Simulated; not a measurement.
# The cost of calculations on Cd9S8Cl2

Cd9S8Cl2 has 19 atoms, and is taken here with a charge of −1 and with spin multiplicity 2. A run at the PBE0-D4/def2-TZVP level (730 basis functions) finished in 12 s, on one NVIDIA H100 GPU and 2 threads of an AMD EPYC 7R13 (Zen 3), building on an earlier run.

Neighbour distances: Cd–Cd 3.13 to 3.58 Å, Cd–Cl 2.52 to 2.70 Å, Cd–S 2.36 to 2.95 Å. Single points, run with an electronic-structure code. Settings: def2-TZVP (730 functions); unrestricted; no search from other starts; density fitting; core potential; started from an earlier run. Each one ran with one NVIDIA H100 GPU and 2 threads of an AMD EPYC 7R13 (Zen 3).

| Method | Energy (hartree) | Wall time |
| --- | --- | --- |
| PBE-D4 | −5615.20227 | 6.5 s |
| PBE0-D4 | −5615.44214 | 12 s |

No ratio is drawn from the two times, because of a start from an earlier run.

The PBE0-D4 run was launched with `dft run in.yaml --threads 2 --pin off --events-out ev --progress --plain --max-ram 22528MiB --backend cuda --devices 0, --max-vram 18GiB`.

Times are wall-clock times, each measured once on a host shared with other jobs, which makes it rough. Other jobs may have used the GPU too. The program was a development build of December 2026, and later builds may differ in speed. Results belong to these settings; their convergence is not shown here.
